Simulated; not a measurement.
# Al15N15O: results and run times by method

The system is a supercell of composition Al15N15O with a charge of −1 per cell. A run at the HSE06 level (31 atoms, 1×1×1 shifted k mesh) finished in 10 s, on 8 threads of an AMD EPYC 9R45 (Zen 5), building on an earlier run. Every run below took under a minute.

Cell: 31 atoms, edges of 6.260, 6.260 and 10.035 Å, angles of 90°, 90° and 120°, 10.98 Å³ per atom. Single points with forces, run with an electronic-structure code. Settings: a 1×1×1 shifted k mesh; spin-polarised; total moment held. Each one ran with 8 threads of an AMD EPYC 9R45 (Zen 5).
- PBE (plane waves to 550 eV with PAW (an earlier set)): 1.6 s; gap 0.72 eV, largest force 0.017 eV/Å, net moment 1.00 μB
- r²SCAN (plane waves to 500 eV with PAW (an earlier set)): 2.8 s; gap 0.95 eV, largest force 0.280 eV/Å, net moment 1.00 μB
- HSE06 (plane waves to 420 eV with PAW (an earlier set); started from an earlier run; also populations, field gradients and analysis of states): 10 s; gap 1.55 eV, largest force 0.335 eV/Å, net moment 1.00 μB

No ratio to PBE is drawn for r²SCAN or HSE06, since the runs differ in settings. At one k point in this cell, the results of HSE06 may be off.

The HSE06 run was launched with `dft run input.yaml --threads 8 --pin off --max-ram 18841MiB --backend cpu --events-out ev --progress --plain --runs-dir out`.

Each time is the wall time of a single run on a shared host, where other jobs can slow it. The program was a development build of December 2026, and later builds may differ in speed. With spin, its times can include a search for a lower state. Gaps lie between the cell's highest filled and lowest empty level on the k mesh. The 1×1×1 mesh is coarse, and a denser one would cost more. The results hold for the settings shown, and need not be converged.
